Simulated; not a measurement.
# Timings for C5H8B2O: HF and r²SCAN

C5H8B2O (SMILES BC1=C(OC)BC=C1) has 16 atoms, and is taken here as neutral and with spin multiplicity 1. A run at the r²SCAN-D4/def2-SVP level (152 basis functions) finished in 8.2 s, on 2 threads of an Intel Xeon at 2.5 GHz (Skylake/Cascade Lake).

Neighbour distances include: C–O 1.34 to 1.41 Å, C–C 1.35 to 1.48 Å, B–C 1.52 to 1.62 Å, C–H 1.08 to 1.09 Å. Single points, computed with an electronic-structure code. Each one ran with 2 threads of an Intel Xeon at 2.5 GHz (Skylake/Cascade Lake).

| Method | Basis | Energy (hartree) | HOMO–LUMO gap (eV) | Wall time | Notes |
| --- | --- | --- | --- | --- | --- |
| r²SCAN-D4 | def2-SVP (152 functions) | −319.74882 | 1.31 | 8.2 s | no search from other starts |
| HF | STO-3G (48 functions) | −314.19679 | – | 1.8 s |  |

No ratio is drawn from the two times, since the runs differ in settings.

The r²SCAN-D4/def2-SVP run was launched with `dft run input.yaml --threads 2 --pin off --max-ram 5220MiB --events-out events.jsonl --progress --plain --runs-dir runs`.

Each time is the wall time of a single run on a host shared with other jobs, which makes it rough. The program was a development build of December 2026, and later builds may differ in speed. Unless noted, its times include a search for a lower state from other starts. Results belong to these settings; their convergence is not shown here.
